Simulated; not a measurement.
# Se2S3: results and run times by method

Se2S3 has 5 atoms, and is taken here with a charge of −1 and with spin multiplicity 2. A run at the RPA@PBE/def2-TZVPD level (252 basis functions) needed 13 s, on 4 threads of an Arm Neoverse V2, building on an earlier run.

Neighbour distances: Se–Se 2.33 Å, Se–S 2.45 to 2.68 Å, S–S 2.02 Å. Single points, run with an electronic-structure code. Settings: def2-TZVPD (252 functions); unrestricted; no search from other starts; started from an earlier run. Each one ran with 4 threads of an Arm Neoverse V2.

| Method | Energy (hartree) | Correlation energy (hartree) | Wall time | Notes |
| --- | --- | --- | --- | --- |
| PBE-D4 | −5996.63566 | – | 8.5 s | also forces |
| revPBE-D4 | −5997.25612 | – | 7.0 s |  |
| B97M-V | −5996.63314 | – | 27 s |  |
| r²SCAN-D4 | −5997.73171 | – | 19 s |  |
| PBE0-D4 | −5996.84932 | – | 25 s |  |
| ωB97X-V | −5997.16358 | – | 46 s |  |
| MP2 | −5993.43095 | −1.09120 | 16 s | 33 frozen orbitals |
| RPA@PBE | −5993.93896 | −1.70309 | 13 s | 33 frozen orbitals |

No ratio to PBE-D4 is drawn for the higher levels, since the runs differ in settings.

The RPA@PBE run was launched with `dft run in.yaml --threads 4 --pin off --events-out ev --progress --plain --max-ram 4787MiB`.

Times are wall-clock times, each measured once on a host shared with other jobs, which makes it rough. The program was a development build of December 2026, and later builds may differ in speed. The results hold for the settings shown, and need not be converged.
